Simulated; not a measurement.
# Timings for Ag2Se: PBE, CCSD(T) and more

Ag2Se has 3 atoms, and is taken here as neutral and with spin multiplicity 1. A run at the CCSD(T)/def2-TZVPP level (160 basis functions) needed 30 s, on 4 threads of an Arm Neoverse V2, building on an earlier run. Every run below took under a minute.

Neighbour distances: Ag–Ag 2.89 Å, Ag–Se 2.40 Å. Single points, computed with an electronic-structure code. Settings: core potential. Each run used 4 threads of an Arm Neoverse V2.

| Method | Basis | Energy (hartree) | Correlation energy (hartree) | HOMO–LUMO gap (eV) | Dipole (D) | Wall time | Notes |
| --- | --- | --- | --- | --- | --- | --- | --- |
| BLYP-D4 | def2-TZVP (128 functions) | −2695.57981 | – | 1.25 | – | 1.2 s | no search from other starts; started from an earlier run |
| PBE-D4 | def2-TZVP (128 functions) | −2695.26920 | – | 1.34 | – | 1.1 s | no search from other starts; started from an earlier run |
| r²SCAN-D4 | def2-TZVP (128 functions) | −2695.68373 | – | 1.65 | – | 2.9 s | no search from other starts; started from an earlier run |
| HF | def2-TZVP (128 functions) | −2692.12454 | – | 7.22 | – | 1.1 s | no search from other starts; started from an earlier run |
| PBE0 | def2-TZVP (128 functions) | −2695.28649 | – | – | 4.98 | 2.4 s | also forces |
| r²SCAN0-D4 | def2-TZVP (128 functions) | −2695.59317 | – | 3.20 | – | 3.1 s | no search from other starts; started from an earlier run |
| ωB97M-V | def2-TZVP (128 functions) | −2695.32353 | – | 6.50 | – | 5.5 s | no search from other starts; started from an earlier run |
| B2PLYP | def2-TZVP (128 functions) | −2694.92527 | – | – | – | 2.9 s | 9 frozen orbitals; no search from other starts; started from an earlier run |
| MP2 | def2-TZVP (128 functions) | −2693.36207 | −1.23751 | – | – | 1.1 s | 9 frozen orbitals; no search from other starts; started from an earlier run |
| RPA@PBE | def2-TZVP (128 functions) | −2693.70281 | −1.64473 | – | – | 2.6 s | 9 frozen orbitals; no search from other starts; started from an earlier run |
| CCSD(T) | def2-TZVPP (160 functions) | −2693.73316 | −1.60694 | – | – | 30 s | 9 frozen orbitals; no search from other starts; started from an earlier run |

No ratio to PBE-D4/def2-TZVP is drawn for the higher levels, because of different settings or a start from an earlier run.

The CCSD(T)/def2-TZVPP run was launched with `dft run in.yaml --threads 4 --pin off --events-out ev --progress --plain --max-ram 3916MiB`.

Times are wall-clock times, each measured once on a host shared with other jobs, which makes it rough. The times of the program are those of a development build of December 2026. Unless noted, its times include a search for a lower state from other starts. The results hold for the settings shown, and need not be converged.
